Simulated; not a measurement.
# What LDA and CCSD(T) cost for CH7N2Y

CH7N2Y (SMILES [CH3][Y]([NH2])[NH2]) has 11 atoms, and is taken here as neutral and with spin multiplicity 1. A run at the CCSD(T)/def2-TZVPP level (247 basis functions) finished in 2.9 min, on 4 threads of an Arm Neoverse V1.

Neighbour distances: Y–N 2.14 Å, Y–C 2.38 Å, N–H 1.01 Å, C–H 1.10 Å. Single points, computed with an electronic-structure code. Settings: core potential. Hardware for each run: 4 threads of an Arm Neoverse V1.

| Method | Basis | Energy (hartree) | Correlation energy (hartree) | HOMO–LUMO gap (eV) | Dipole (D) | Wall time | Notes |
| --- | --- | --- | --- | --- | --- | --- | --- |
| LDA | def2-TZVPP (247 functions) | −188.85086 | – | 2.96 | – | 1.3 s |  |
| revPBE-D4 | def2-TZVPP (247 functions) | −190.27786 | – | 3.07 | – | 2.1 s |  |
| B97M-V | def2-TZVPP (247 functions) | −190.26855 | – | 3.39 | – | 10 s |  |
| r²SCAN-D4 | def2-TZVPP (247 functions) | −190.20383 | – | 3.66 | 1.45 | 4.7 s | also forces |
| HSE06-D4 | def2-TZVPP (247 functions) | −190.07667 | – | 4.23 | – | 3.0 s |  |
| PBE0-D4 | def2-TZVPP (247 functions) | −190.08693 | – | 4.99 | – | 2.6 s |  |
| r²SCAN0-D4 | def2-TZVPP (247 functions) | −190.15599 | – | 5.41 | – | 4.1 s |  |
| B2PLYP | def2-TZVPP (247 functions) | −190.06841 | – | – | – | 6.5 s | 3 frozen orbitals |
| MP2 | def2-QZVPP (462 functions) | −189.84855 | −0.97922 | – | – | 16 s | 3 frozen orbitals |
| RPA@PBE | def2-TZVPP (247 functions) | −190.22700 | −1.41722 | – | – | 7.0 s | 3 frozen orbitals |
| CCSD(T) | def2-TZVPP (247 functions) | −189.81237 | −0.95386 | – | – | 2.9 min | 3 frozen orbitals |

At the same numerical settings on the same kind of machine, B2PLYP/def2-TZVPP took about 5.0 times as long as LDA/def2-TZVPP, RPA@PBE/def2-TZVPP about 5.4 times and CCSD(T)/def2-TZVPP about 130 times. No ratio to LDA/def2-TZVPP is drawn for r²SCAN-D4/def2-TZVPP or MP2/def2-QZVPP, since the runs differ in settings.

The CCSD(T)/def2-TZVPP run was launched with `dft run in.yaml --threads 4 --pin off --events-out ev --progress --plain --max-ram 10444MiB`.

Each time is the wall time of a single run on a host shared with other jobs, which makes it rough. The program was a development build of December 2026, and later builds may differ in speed. Unless noted, its times include a search for a lower state from other starts. Results belong to these settings; their convergence is not shown here.
